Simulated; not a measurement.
# Timings for C2HPSi: HF and r²SCAN

C2HPSi (SMILES [C]1[C+]2[Si-2][PH+]12) has 5 atoms, and is taken here as neutral and with spin multiplicity 1. A run at the r²SCAN-D4/def2-SVP level (69 basis functions) needed 1.2 s, on 1 thread of an Intel Xeon 6975P-C (Granite Rapids). Every run below took under ten seconds.

Neighbour distances include: Si–P 2.38 Å, C–P 1.93 to 1.99 Å, Si–C 1.84 Å, C–C 1.31 Å. Single points, computed with an electronic-structure code. Each one ran with 1 thread of an Intel Xeon 6975P-C (Granite Rapids).

| Method | Basis | Energy (hartree) | HOMO–LUMO gap (eV) | Wall time | Notes |
| --- | --- | --- | --- | --- | --- |
| r²SCAN-D4 | def2-SVP (69 functions) | −707.13130 | 1.46 | 1.2 s | no search from other starts |
| HF | STO-3G (29 functions) | −697.69303 | – | 0.12 s |  |

No ratio is drawn from the two times, since the runs differ in settings.

The r²SCAN-D4/def2-SVP run was launched with `dft run input.yaml --threads 1 --pin off --max-ram 2610MiB --events-out events.jsonl --progress --plain --runs-dir runs`.

Each time is the wall time of a single run on a host shared with other jobs, which makes it rough. The program was a development build of December 2026, and later builds may differ in speed. Unless noted, its times include a search for a lower state from other starts. Results belong to these settings; their convergence is not shown here.
